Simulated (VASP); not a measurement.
# Timings for Li3AsF6: PBEsol and r²SCAN

The system is a crystal of composition Li3AsF6. A run at the r²SCAN level (10 atoms, 4×4×4 k mesh) took 4.8 min in VASP, with 1 MPI rank on an AMD EPYC 7R43 (Zen 3).

Cell: 10 atoms, space group Fm-3m, edges of 5.678 Å, angles of 60°, 12.94 Å³ per atom. Single points with forces and stress, run with VASP 6.6.1. Settings: a 4×4×4 k mesh; no spin polarisation.
- PBEsol (plane waves to 750 eV with PAW (As, F, Li_sv)): 2.1 min with 1 MPI rank on an AMD EPYC (Zen 3); gap 4.08 eV, pressure −2.6 GPa, largest force 0.119 eV/Å
- r²SCAN (plane waves to 520 eV with PAW (As, F, Li_sv)): 4.8 min with 1 MPI rank on an AMD EPYC 7R43 (Zen 3); gap 4.60 eV, largest force 0.083 eV/Å

No ratio is drawn from the two times, since the runs differ in hardware and settings. The time of r²SCAN includes a first step with PBE, which took 61 s.

Each step of the r²SCAN run was launched with `mpirun -np 1 vasp_std > vasp.out`.

Times are wall-clock times, each measured once on a host shared with other jobs, which makes it rough. Gaps are read on the k mesh, which can miss the band edges. Results belong to these settings; their convergence is not shown here.
